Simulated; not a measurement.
# GaAl2H: results and run times by method

GaAl2H has 4 atoms, and is taken here as neutral and with spin multiplicity 3, which need not be its ground state. A run at the CCSDT(Q)/cc-pVDZ level (68 basis functions) finished in 8.5 s, on one NVIDIA H100 GPU and 2 threads of an AMD EPYC 7R13 (Zen 3). Every run below took under a minute.

Neighbour distances: Ga–Al 2.37 to 2.54 Å, Al–Al 2.56 Å, Al–H 1.60 Å. Single points, run with an electronic-structure code. Settings: cc-pVDZ (68 functions); unrestricted.

| Method | Energy (hartree) | Correlation energy (hartree) | Wall time | Hardware | Notes |
| --- | --- | --- | --- | --- | --- |
| PBE | −2409.66062 | – | 13 s | 1 thread, AMD EPYC 7R13 (Zen 3) |  |
| r²SCAN | −2410.15198 | – | 22 s | 1 thread, AMD EPYC 7R13 (Zen 3) |  |
| HF | −2407.57322 | – | 7.0 s | 1 thread, AMD EPYC 7R13 (Zen 3) |  |
| B3LYP | −2410.30715 | – | 9.5 s | 1 thread, AMD EPYC 7R13 (Zen 3) |  |
| PBE0 | −2409.74249 | – | 6.5 s | 1 thread, AMD EPYC 7R13 (Zen 3) |  |
| ωB97M-V | −2410.07711 | – | 22 s | 1 thread, AMD EPYC 7R13 (Zen 3) |  |
| B2PLYP | −2409.55708 | – | 8.0 s | 1 thread, AMD EPYC 7R13 (Zen 3) | 24 frozen orbitals |
| RPA@PBE | −2407.86378 | −0.32366 | 17 s | 1 thread, AMD EPYC 7R13 (Zen 3) | 24 frozen orbitals |
| CCSD(T) | −2407.77398 | −0.20076 | 36 s | 1 thread, AMD EPYC 7R13 (Zen 3) | 24 frozen orbitals |
| CCSDT(Q) | −2407.77694 | −0.20372 | 8.5 s | 1 × NVIDIA H100 + 2 threads, AMD EPYC 7R13 (Zen 3) | 24 frozen orbitals |

No ratio to PBE is drawn for the higher levels, because of different hardware or searches for a lower state. CCSDT(Q) lies 2.96 millihartree below CCSD(T).

The CCSDT(Q) run was launched with `dft run in.yaml --threads 2 --pin off --events-out ev --progress --plain --max-ram 24576MiB --backend cuda --devices 0, --max-vram 18GiB`.

Times are wall-clock times, each measured once on a shared host, where other jobs can slow it. Other jobs may have used the GPU too. The program was a development build of December 2026, and later builds may differ in speed. Unless noted, its times include a search for a lower state from other starts. The results hold for the settings shown, and need not be converged.
